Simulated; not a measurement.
# LiB32As32: results and run times by method

The system is a supercell of composition LiB32As32 with a charge of +1 per cell. A run at the HSE06 level (65 atoms, 1×1×1 shifted k mesh) finished in 18 s, on one NVIDIA GB200 GPU and 8 threads of an Arm Neoverse V2.

Cell: 65 atoms, edges of 9.536 Å, angles of 90°, 13.34 Å³ per atom. Single point with forces, populations and analysis of states, run with an electronic-structure code. Settings: plane waves to 420 eV with PAW; a 1×1×1 shifted k mesh; no spin polarisation; symmetry off. HSE06 took 18 s on one NVIDIA GB200 GPU and 8 threads of an Arm Neoverse V2. Result: largest force 0.094 eV/Å.

At one k point in this cell, the results of HSE06 may be off.

Starting cell: 65 atoms, edges of 9.536 Å, angles of 90°, 13.34 Å³ per atom. Its atoms' positions may differ from those above. Relaxation of the atoms, run with an electronic-structure code. Further output: populations. Settings: plane waves to 420 eV with PAW; a 1×1×1 shifted k mesh; no spin polarisation; symmetry off. PBEsol took 59 s on 8 threads of an Arm Neoverse V2. Result: gap 1.97 eV.

The HSE06 run was launched with `dft run in.yaml --threads 8 --pin off --max-ram 118750MiB --runs-dir r --events-out ev --progress --plain --backend cuda --devices 0, --max-vram 170GiB`.

Each time is the wall time of a single run on a shared host, where other jobs can slow it. Other jobs may have used the GPU too. The program was a development build of December 2026, and later builds may differ in speed. Gaps lie between the cell's highest filled and lowest empty level on the k mesh. Results belong to these settings; their convergence is not shown here.
